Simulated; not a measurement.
What PBE and PBE0 cost for C14H9Br

C14H9Br (SMILES Brc1cccc2cc3ccccc3cc12) has 24 atoms, and is taken here as neutral and with spin multiplicity 3, which need not be its ground state. A run at the PBE0-D4/def2-SVP level (273 basis functions) finished in 28 s, on 4 threads of an Arm Neoverse V1. Every run below took under a minute.

Neighbour distances: C–Br 1.89 Å, C–C 1.37 to 1.44 Å, C–H 1.09 Å. Single points, computed with an electronic-structure code. Settings: def2-SVP (273 functions); unrestricted; no search from other starts. Each run used 4 threads of an Arm Neoverse V1.

Method   Energy (hartree)  Wall time  Notes
PBE-D4   −3111.28356       13 s       started from an earlier run
PBE0-D4  −3111.41488       28 s

No ratio is drawn from the two times, since the runs differ in settings.

The PBE0-D4 run was launched with:
    dft run in.yaml --threads 4 --pin off --events-out ev --progress --plain --max-ram 6963MiB

Times are wall-clock times, each measured once on a shared host, where other jobs can slow it. The program was a development build of December 2026, and later builds may differ in speed. The results hold for the settings shown, and need not be converged.
